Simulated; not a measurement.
# CH3BGa: results and run times by method

CH3BGa (SMILES B=[CH][GaH]) has 6 atoms, and is taken here as neutral and with spin multiplicity 2. A run at the r²SCAN-D4/def2-SVP level (75 basis functions) needed 7.5 s, on 1 thread of an Arm Neoverse N1. Every run below took under ten seconds.

Neighbour distances include: Ga–C 2.15 Å, B–C 1.37 Å, Ga–H 1.88 Å, C–H 1.08 Å. Single points, computed with an electronic-structure code. Settings: unrestricted. Each run used 1 thread of an Arm Neoverse N1.

| Method | Basis | Energy (hartree) | Wall time | Notes |
| --- | --- | --- | --- | --- |
| r²SCAN-D4 | def2-SVP (75 functions) | −1989.14595 | 7.5 s | no search from other starts |
| HF | STO-3G (31 functions) | −1964.34430 | 5.7 s |  |

No ratio is drawn from the two times, since the runs differ in settings. ⟨S²⟩ of the unrestricted determinant reaches 1.23, against 0.75 for a pure spin state.

The r²SCAN-D4/def2-SVP run was launched with `dft run input.yaml --threads 1 --pin off --max-ram 2610MiB --events-out events.jsonl --progress --plain --runs-dir runs`.

Each time is the wall time of a single run on a host shared with other jobs, which makes it rough. The times of the program are those of a development build of December 2026. Unless noted, its times include a search for a lower state from other starts. The results hold for the settings shown, and need not be converged.
